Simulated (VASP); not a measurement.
# The cost of calculations on K2CoP2H6O8

The system is a crystal of composition K2CoP2H6O8. A run at the r²SCAN level (19 atoms, 4×4×3 k mesh) finished in 32 min in VASP, with 4 MPI ranks on an Intel Xeon Platinum 8375C (Ice Lake).

Cell: 19 atoms, space group C2/m, edges of 6.954, 6.954 and 7.468 Å, angles of 112.9°, 112.9° and 45.4°, 12.27 Å³ per atom. Single points with forces, stress, populations and field gradients, computed with VASP 6.6.1. Settings: a 4×4×3 k mesh; spin-polarised.
- PBE+U (plane waves to 520 eV with PAW (Co, H, K_sv, O, P); U = 3.4 eV on Co): 23 min with 1 MPI rank on an AMD EPYC 7R13 (Zen 3); gap 3.24 eV, pressure −0.1 GPa, largest force 0.068 eV/Å, net moment 3.00 μB
- r²SCAN (plane waves to 580 eV with PAW (Co, H, K_sv, O, P)): 32 min with 4 MPI ranks on an Intel Xeon Platinum 8375C (Ice Lake); gap 1.82 eV, pressure −4.0 GPa, largest force 0.674 eV/Å, net moment 3.00 μB

No ratio is drawn from the two times, since the runs differ in hardware and settings. The time of r²SCAN includes a first step with PBE, which took 9.7 min. A busy host probably lengthened the run of PBE+U.

Each step of the r²SCAN run was launched with `mpirun -np 4 vasp_std > vasp.out`.

Times are wall-clock times, each measured once on a shared host, where other jobs can slow it. Gaps are read on the k mesh, which can miss the band edges. Results belong to these settings; their convergence is not shown here.
